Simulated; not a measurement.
# The cost of calculations on BSiH3SO2

BSiH3SO2 has 8 atoms, and is taken here as neutral and with spin multiplicity 1. A run at the CCSD(T)/def2-TZVPP level (219 basis functions) took 2.3 min, on 2 threads of an Arm Neoverse V1. Every run below took under five minutes.

Neighbour distances include: Si–O 1.68 Å, B–S 1.80 Å, B–Si 2.08 Å, B–O 1.40 Å. Single points, computed with an electronic-structure code. Hardware for each run: 2 threads of an Arm Neoverse V1.

| Method | Basis | Energy (hartree) | Correlation energy (hartree) | HOMO–LUMO gap (eV) | Dipole (D) | Wall time | Notes |
| --- | --- | --- | --- | --- | --- | --- | --- |
| BLYP-D4 | def2-TZVPP (219 functions) | −865.04107 | – | 5.10 | – | 3.5 s |  |
| revPBE-D4 | def2-TZVPP (219 functions) | −864.89021 | – | 5.21 | – | 3.2 s |  |
| B97M-V | def2-TZVPP (219 functions) | −864.86017 | – | 5.76 | – | 13 s |  |
| r²SCAN-D4 | def2-TZVPP (219 functions) | −864.92899 | – | 5.86 | 1.73 | 8.0 s | also forces |
| HF | aug-pcseg-2 (307 functions) | −862.90623 | – | – | – | 4.0 s |  |
| BHLYP-D4 | def2-TZVPP (219 functions) | −864.99444 | – | 9.28 | – | 4.8 s |  |
| HSE06-D4 | def2-TZVPP (219 functions) | −864.59403 | – | 6.52 | – | 5.0 s |  |
| PBE0-D4 | def2-TZVPP (219 functions) | −864.61641 | – | 7.30 | – | 4.5 s |  |
| PBE-QIDH | def2-TZVPP (219 functions) | −864.42019 | – | – | – | 8.0 s | 13 frozen orbitals |
| MP2 | def2-QZVPP (401 functions) | −863.85888 | −0.91500 | – | – | 26 s | 13 frozen orbitals |
| RPA@PBE | def2-TZVPP (219 functions) | −864.21145 | −1.36297 | – | – | 7.5 s | 13 frozen orbitals |
| CCSD(T) | def2-TZVPP (219 functions) | −863.82905 | −0.91410 | – | – | 2.3 min | 13 frozen orbitals |

With matching settings and hardware, PBE-QIDH/def2-TZVPP took about 2.3 times as long as BLYP-D4/def2-TZVPP, RPA@PBE/def2-TZVPP about 2.1 times and CCSD(T)/def2-TZVPP about 39 times. No ratio to BLYP-D4/def2-TZVPP is drawn for r²SCAN-D4/def2-TZVPP or MP2/def2-QZVPP, since the runs differ in settings.

The CCSD(T)/def2-TZVPP run was launched with `dft run in.yaml --threads 2 --pin off --events-out ev --progress --plain --max-ram 4352MiB`.

Times are wall-clock times, each measured once on a host shared with other jobs, which makes it rough. The times of the program are those of a development build of December 2026. Unless noted, its times include a search for a lower state from other starts. The results hold for the settings shown, and need not be converged.
